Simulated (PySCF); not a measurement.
# Timings for AlAsH6: RPA@PBE and G₀W₀@PBE0

The system is AlAsH6 in a periodic box. A run at the G₀W₀@PBE0 level (8 atoms, 1×1×1 k mesh) took 34 s in PySCF, on 2 threads of an Intel Xeon at 2.7 GHz, building on an earlier run. Every run below took under a minute.

Cell: 8 atoms, edges of 13.000, 12.000 and 14.000 Å, angles of 90°. Single points, computed with PySCF 2.14.0. Settings: Gaussian basis 6-31g* (all-electron); a 1×1×1 k mesh; no spin polarisation; integrals read from an earlier run. Each run used 2 threads of an Intel Xeon at 2.7 GHz.
- RPA@PBE (14 frozen bands; time includes a second solve with a finite-size correction): 55 s; correlation energy −1.775 eV/atom
- G₀W₀@PBE0 (14 frozen bands): 34 s; gap 11.48 eV

No cost ratio is given, because of a start from an earlier run. The 11.48 eV of G₀W₀@PBE0 is a quasiparticle gap; its starting point has 7.77 eV.

The G₀W₀@PBE0 run was launched with `OMP_NUM_THREADS=2 python -u run.py > log`.

Times are wall-clock times, each measured once on a shared host, where other jobs can slow it. Gaps lie between the cell's highest filled and lowest empty level on the k mesh. Results belong to these settings; their convergence is not shown here.
